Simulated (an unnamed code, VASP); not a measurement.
# Timings for Sr3SbN3: r²SCAN

The system is a crystal of composition Sr3SbN3. A relaxation of cell and atoms at the r²SCAN+rVV10 level (7 atoms, 4×4×4 k mesh) needed 43 min in VASP, with 1 MPI rank on an AMD EPYC (Zen 3).

Starting cell: 7 atoms, space group Pm-3m, edges of 5.855 Å, angles of 90°, 28.67 Å³ per atom. Relaxation of cell and atoms, run with VASP 6.6.1. Settings: plane waves to 660 eV with PAW (N, Sb, Sr_sv); a 4×4×4 k mesh; no spin polarisation. r²SCAN+rVV10 took 43 min with 1 MPI rank on an AMD EPYC (Zen 3). Result: relaxed volume 29.50 Å³/atom, no gap.

The time of r²SCAN+rVV10 includes a first relaxation with PBE, which took 6.3 min.

Starting cell: 7 atoms, space group Pm-3m, edges of 5.697 Å, angles of 90°, 26.42 Å³ per atom. Relaxation of cell and atoms, computed with the unnamed code. Settings: plane waves to 420 eV with PAW; a 4×4×4 k mesh; no spin polarisation; PBEsol. Result: relaxed volume 28.67 Å³/atom, no gap.

Each step of the r²SCAN+rVV10 run was launched with `mpirun -np 1 vasp_std > vasp.out`.

Times are wall-clock times, each measured once on a shared host, where other jobs can slow it. The results hold for the settings shown, and need not be converged.
